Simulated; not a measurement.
What HF and r²SCAN cost for CHNS

CHNS (SMILES [CH]1[N-]S1) has 4 atoms, and is taken here with a charge of −1 and with spin multiplicity 2. A run at the r²SCAN-D4/def2-SVPD level (75 basis functions) took 2.6 s, on 1 thread of an Arm Neoverse V2.

Neighbour distances: N–S 1.77 Å, C–S 1.82 Å, C–N 1.34 Å, C–H 1.11 Å. Single points, run with an electronic-structure code. Settings: unrestricted. Each one ran with 1 thread of an Arm Neoverse V2.

Method     Basis                     Energy (hartree)  Wall time  Notes
r²SCAN-D4  def2-SVPD (75 functions)  −491.29207        2.6 s      no search from other starts
HF         STO-3G (20 functions)     −484.61195        0.10 s

No ratio is drawn from the two times, since the runs differ in settings.

The r²SCAN-D4/def2-SVPD run was launched with:
    dft run input.yaml --threads 1 --pin off --max-ram 2610MiB --events-out events.jsonl --progress --plain --runs-dir runs

Each time is the wall time of a single run on a host shared with other jobs, which makes it rough. The times of the program are those of a development build of December 2026. Unless noted, its times include a search for a lower state from other starts. The results hold for the settings shown, and need not be converged.
